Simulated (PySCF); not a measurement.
# Timings for RbSO2: BLYP, HSE06 and more

RbSO2 has 4 atoms, and is taken here with a charge of +1 and with spin multiplicity 1. A run at the HSE06/def2-TZVP level (132 basis functions) took 9.4 s in PySCF, on 1 thread of an Arm Neoverse N1. Every run below took under a minute.

Neighbour distances: Rb–S 3.63 Å, Rb–O 3.08 to 3.10 Å, S–O 1.46 Å. Single points, computed with PySCF 2.14.0 (with in-house routines). Settings: def2-TZVP (132 functions); density fitting; core potential. Hardware for each run: 1 thread of an Arm Neoverse N1.

| Method | Energy (hartree) | HOMO–LUMO gap (eV) | Wall time |
| --- | --- | --- | --- |
| BLYP-D3(BJ) | −572.62751 | 3.76 | 7.5 s |
| BP86-D3(BJ) | −572.74712 | 3.76 | 8.0 s |
| TPSS-D3(BJ) | −572.70414 | 3.89 | 14 s |
| HF | −570.97582 | 13.87 | 1.5 s |
| CAM-B3LYP-D3(BJ) | −572.59581 | 8.89 | 5.5 s |
| HSE06 | −572.38457 | 5.42 | 9.4 s |
| PBE0-D3(BJ) | −572.35701 | 6.22 | 4.8 s |

At the same numerical settings on the same kind of machine, PBE0-D3(BJ) took about 0.65 times as long as BLYP-D3(BJ). A ratio under one can come from fewer iterations or a quieter host. No ratio to BLYP-D3(BJ) is drawn for TPSS-D3(BJ), since the runs differ in settings.

Each time is the wall time of a single run on a shared host, where other jobs can slow it. The results hold for the settings shown, and need not be converged.
